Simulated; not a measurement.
# What PBE and HSE06 cost for UIr3B2

The system is a crystal of composition UIr3B2. A run at the HSE06 level (6 atoms, 4×4×6 k mesh) took 37 s, on 8 threads of an Arm Neoverse V2, building on an earlier run. Every run below took under a minute.

Cell: 6 atoms, space group P6/mmm, edges of 5.378, 5.378 and 3.171 Å, angles of 90°, 90° and 120°, 13.24 Å³ per atom. Single points with forces, stress, populations and fields on a grid, run with an electronic-structure code. Settings: plane waves to 420 eV with PAW; a 4×4×6 k mesh; spin-polarised. Hardware for each run: 8 threads of an Arm Neoverse V2.
- PBE: 4.3 s; no gap, pressure 6.9 GPa, net moment 1.72 μB
- HSE06 (started from an earlier run; also DOS): 37 s; no gap, pressure 3.6 GPa, net moment 2.10 μB

No ratio is drawn from the two times, since the runs differ in settings.

The HSE06 run was launched with `dft run input.yaml --threads 8 --pin off --max-ram 12288MiB --backend cpu --events-out ev --progress --plain --runs-dir out`.

Each time is the wall time of a single run on a host shared with other jobs, which makes it rough. The program was a development build of December 2026, and later builds may differ in speed. With spin, its times can include a search for a lower state. Some runs may not have reached the lowest state. Results belong to these settings; their convergence is not shown here.
